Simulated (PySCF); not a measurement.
# How long does B3LYP take for C3H6Cl2Si?

C3H6Cl2Si (SMILES C=CC(Cl)[SiH2]Cl) has 12 atoms, and is taken here as neutral and with spin multiplicity 1. An NMR calculation at the B3LYP/pcSseg-1 level (153 basis functions) took 15 s in PySCF, on 1 thread of an Arm Neoverse V1.

Neighbour distances include: Si–Cl 2.07 Å, C–Cl 1.81 Å, Si–C 1.90 Å, C–C 1.33 to 1.49 Å. NMR calculations, run with PySCF 2.14.0 (with in-house routines). Settings: pcSseg-1 (153 functions); density fitting. Hardware for each run: 1 thread of an Arm Neoverse V1.

| Method | Mean C shielding (ppm) | Mean H shielding (ppm) | HOMO–LUMO gap (eV) | Wall time |
| --- | --- | --- | --- | --- |
| B97-D | 74.7 | 26.46 | 4.92 | 21 s |
| PBE | 72.3 | 26.14 | 4.86 | 21 s |
| B3LYP | 70.6 | 26.44 | 6.57 | 15 s |
| PBE0 | 76.7 | 26.23 | 6.99 | 15 s |
| WP04 | 64.2 | 26.88 | 6.00 | 15 s |

At the same numerical settings on the same kind of machine, PBE0 took about 0.73 times as long as PBE. A ratio under one can come from fewer iterations or a quieter host.

Times are wall-clock times, each measured once on a shared host, where other jobs can slow it. The results hold for the settings shown, and need not be converged.
